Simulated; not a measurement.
What PBE and CCSD(T) cost for CH4BO

CH4BO has 7 atoms, and is taken here with a charge of −1 and with spin multiplicity 1. A run at the CCSD(T)/def2-TZVPPD level (182 basis functions) took 33 s, on 2 threads of an Arm Neoverse V2. Every run below took under a minute.

Neighbour distances: B–O 1.23 Å, C–H 1.09 Å. No bond of normal length joins CH4 and BO, which come within 2.24 Å. Single points, computed with an electronic-structure code. Settings: def2-TZVPPD (182 functions). Hardware for each run: 2 threads of an Arm Neoverse V2.

Method     Energy (hartree)  Correlation energy (hartree)  HOMO–LUMO gap (eV)  Wall time  Notes
PBE-D4     −140.51041        –                             –                   1.4 s
r²SCAN-D4  −140.60595        –                             –                   2.9 s
B3LYP-D4   −140.71186        –                             –                   2.1 s
PBE0-D4    −140.51793        –                             4.02                1.8 s
ωB97M-V    −140.63105        –                             –                   6.0 s
CCSD(T)    −140.40856        −0.57878                      –                   33 s       3 frozen orbitals

At the same numerical settings on the same kind of machine, r²SCAN-D4 took about 2.0 times as long as PBE-D4, ωB97M-V about 4.2 times and CCSD(T) about 23 times.

The CCSD(T) run was launched with:
    dft run in.yaml --threads 2 --pin off --events-out ev --progress --plain --max-ram 4352MiB

Each time is the wall time of a single run on a host shared with other jobs, which makes it rough. The times of the program are those of a development build of December 2026. Unless noted, its times include a search for a lower state from other starts. Results belong to these settings; their convergence is not shown here.
